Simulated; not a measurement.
# Timings for Hg10Te9F2: PBE, MP2 and more

Hg10Te9F2 has 21 atoms, and is taken here as neutral and with spin multiplicity 1. A run at the MP2/def2-SVP level (582 basis functions) needed 18 s, on one NVIDIA H100 GPU and 4 threads of an AMD EPYC 7R13 (Zen 3), building on an earlier run. Every run below took under a minute.

Neighbour distances: Hg–Te 2.64 to 3.21 Å, Te–Te 2.81 Å, Hg–F 2.08 Å. No bond of normal length joins Hg9Te9F, F and Hg, which come within 2.45 Å. Single points, computed with an electronic-structure code. Settings: no search from other starts; core potential; started from an earlier run. Each run used one NVIDIA H100 GPU and 4 threads of an AMD EPYC 7R13 (Zen 3).

| Method | Basis | Energy (hartree) | Correlation energy (hartree) | HOMO–LUMO gap (eV) | Dipole (D) | Wall time | Notes |
| --- | --- | --- | --- | --- | --- | --- | --- |
| PBE-D4 | def2-TZVP (942 functions) | −4147.85582 | – | 1.05 | 4.17 | 9.5 s | density fitting; also forces |
| r²SCAN-D4 | def2-TZVP (942 functions) | −4149.21625 | – | 1.28 | – | 8.0 s | density fitting |
| PBE0-D4 | def2-TZVP (942 functions) | −4147.58467 | – | 2.56 | – | 15 s | density fitting |
| r²SCANh-D4 | def2-TZVP (942 functions) | −4148.86321 | – | 1.84 | – | 13 s | density fitting |
| MP2 | def2-SVP (582 functions) | −4132.66616 | −5.34538 | – | – | 18 s | 38 frozen orbitals |

No ratio to PBE-D4/def2-TZVP is drawn for the higher levels, since the runs differ in settings.

The MP2/def2-SVP run was launched with `dft run in.yaml --threads 4 --pin off --events-out ev --progress --plain --max-ram 46080MiB --backend cuda --devices 0, --max-vram 37GiB`.

Times are wall-clock times, each measured once on a shared host, where other jobs can slow it. Other jobs may have used the GPU too. The program was a development build of December 2026, and later builds may differ in speed. The results hold for the settings shown, and need not be converged.
